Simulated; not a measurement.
# Timings for C2H4OSSi: PBE, CCSD(T) and more

C2H4OSSi (SMILES O=CC([SiH3])=S) has 9 atoms, and is taken here as neutral and with spin multiplicity 1. A run at the CCSD(T)/def2-TZVPP level (233 basis functions) finished in 90 s, on 4 threads of an Arm Neoverse V2. Every run below took under five minutes.

Neighbour distances include: C–S 1.61 Å, Si–C 1.90 Å, C–O 1.20 Å, C–C 1.49 Å. Single points, run with an electronic-structure code. Each run used 4 threads of an Arm Neoverse V2.

| Method | Basis | Energy (hartree) | Correlation energy (hartree) | HOMO–LUMO gap (eV) | Dipole (D) | Wall time | Notes |
| --- | --- | --- | --- | --- | --- | --- | --- |
| PBE-D4 | def2-TZVPP (233 functions) | −841.07098 | – | 1.05 | 0.87 | 2.6 s | also forces |
| r²SCAN-D4 | def2-TZVPP (233 functions) | −841.42513 | – | 1.30 | 0.85 | 5.5 s | also forces |
| PBE0-D4 | def2-TZVPP (233 functions) | −841.12908 | – | 3.19 | – | 2.7 s |  |
| ωB97M-V | def2-TZVPP (233 functions) | −841.46499 | – | 7.57 | 1.04 | 10 s | also forces |
| ωB97X-V | def2-TZVPP (233 functions) | −841.40425 | – | 7.75 | – | 7.0 s |  |
| B2PLYP | def2-TZVPP (233 functions) | −841.20010 | – | – | – | 6.0 s | 13 frozen orbitals |
| MP2 | def2-QZVPP (431 functions) | −840.35160 | −0.89457 | – | – | 23 s | 13 frozen orbitals |
| CCSD(T) | def2-TZVPP (233 functions) | −840.34533 | −0.91511 | – | – | 90 s | 13 frozen orbitals |

On like hardware and at like settings, r²SCAN-D4/def2-TZVPP took about 2.1 times as long as PBE-D4/def2-TZVPP, and ωB97M-V/def2-TZVPP about 3.8 times. No ratio to PBE-D4/def2-TZVPP is drawn for the other higher levels, since the runs differ in settings.

The CCSD(T)/def2-TZVPP run was launched with `dft run in.yaml --threads 4 --pin off --events-out ev --progress --plain --max-ram 10444MiB`.

Each time is the wall time of a single run on a host shared with other jobs, which makes it rough. The program was a development build of December 2026, and later builds may differ in speed. Unless noted, its times include a search for a lower state from other starts. Results belong to these settings; their convergence is not shown here.
